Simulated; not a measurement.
# Timings for GaH2SeCl3: PBE0 and RPA@HF

GaH2SeCl3 has 7 atoms, and is taken here with a charge of −1 and with spin multiplicity 2. A run at the RPA@HF/def2-TZVPD level (267 basis functions) needed 49 s, on 4 threads of an AMD EPYC 7R43 (Zen 3). Every run below took under a minute.

Neighbour distances: Ga–Se 2.63 Å, Ga–Cl 2.15 Å, Se–H 1.47 Å. Single point, computed with an electronic-structure code. Settings: def2-TZVPD (267 functions); unrestricted. RPA@HF (33 frozen orbitals) took 49 s on 4 threads of an AMD EPYC 7R43 (Zen 3). Result: energy −5704.18494 hartree, correlation energy −1.21069 hartree.

Another geometry was used too. Neighbour distances: Ga–Se 2.63 Å, Ga–Cl 2.15 to 2.16 Å, Se–H 1.47 Å. Single point, run with an electronic-structure code. Settings: def2-SVPD (176 functions); unrestricted; no search from other starts. PBE0 took 21 s on 2 threads of an Intel Xeon at 2.5 GHz (Skylake/Cascade Lake). Result: energy −5706.46018 hartree.

The RPA@HF/def2-TZVPD run was launched with `dft run in.yaml --threads 4 --pin off --events-out ev --progress --plain --max-ram 11315MiB`.

Times are wall-clock times, each measured once on a host shared with other jobs, which makes it rough. The times of the program are those of a development build of December 2026. Unless noted, its times include a search for a lower state from other starts. Results belong to these settings; their convergence is not shown here.
